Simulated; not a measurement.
# The cost of calculations on CHAlBP

CHAlBP (SMILES B1=[C+][AlH][P]1) has 5 atoms, and is taken here with a charge of +1 and with spin multiplicity 2. A run at the r²SCAN-D4/def2-SVP level (69 basis functions) took 3.3 s, on 1 thread of an Intel Xeon 6975P-C (Granite Rapids). Every run below took under ten seconds.

Neighbour distances include: Al–P 2.42 Å, B–P 1.78 Å, Al–C 1.93 Å, B–C 1.41 Å. Single points, run with an electronic-structure code. Settings: unrestricted. Hardware for each run: 1 thread of an Intel Xeon 6975P-C (Granite Rapids).

| Method | Basis | Energy (hartree) | Wall time | Notes |
| --- | --- | --- | --- | --- |
| r²SCAN-D4 | def2-SVP (69 functions) | −646.55916 | 3.3 s | no search from other starts |
| HF | STO-3G (29 functions) | −637.95859 | 0.79 s |  |

No cost ratio is given, since the runs differ in settings. ⟨S²⟩ of the unrestricted determinant reaches 2.29, against 0.75 for a pure spin state.

The r²SCAN-D4/def2-SVP run was launched with `dft run input.yaml --threads 1 --pin off --max-ram 2610MiB --events-out events.jsonl --progress --plain --runs-dir runs`.

Each time is the wall time of a single run on a host shared with other jobs, which makes it rough. The times of the program are those of a development build of December 2026. Unless noted, its times include a search for a lower state from other starts. Results belong to these settings; their convergence is not shown here.
